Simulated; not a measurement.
# What wPBEh and B97M-V cost for CH3Cl3SeSn

CH3Cl3SeSn has 9 atoms, and is taken here with a charge of −1 and with spin multiplicity 2. A run at the B97M-V/def2-TZVPP level (297 basis functions) took 15 s, on 4 threads of an Arm Neoverse V1. Every run below took under a minute.

Neighbour distances: Sn–Se 2.48 Å, Sn–Cl 2.30 to 2.31 Å, C–Se 1.96 Å, C–H 1.09 Å. Single point, run with an electronic-structure code. Settings: def2-mTZVP (166 functions); unrestricted; core potential. wPBEh took 20 s on 4 threads of an Arm Neoverse V1. Result: energy −4035.87743 hartree.

Another geometry was used too. Neighbour distances: Sn–Se 2.75 Å, Sn–Cl 2.15 to 2.49 Å, C–Se 1.92 Å, C–H 1.00 to 1.03 Å. No bond of normal length joins CH2Cl3SeSn and H, which come within 1.45 Å. The geometry need not be a minimum. Single point with forces, run with an electronic-structure code. Settings: def2-TZVPP (297 functions); unrestricted; core potential. B97M-V took 15 s on 4 threads of an Arm Neoverse V1. Result: energy −4035.78930 hartree.

The B97M-V/def2-TZVPP run was launched with `dft run in.yaml --threads 4 --pin off --events-out ev --progress --plain --max-ram 11315MiB`.

Each time is the wall time of a single run on a host shared with other jobs, which makes it rough. The program was a development build of December 2026, and later builds may differ in speed. Unless noted, its times include a search for a lower state from other starts. Results belong to these settings; their convergence is not shown here.
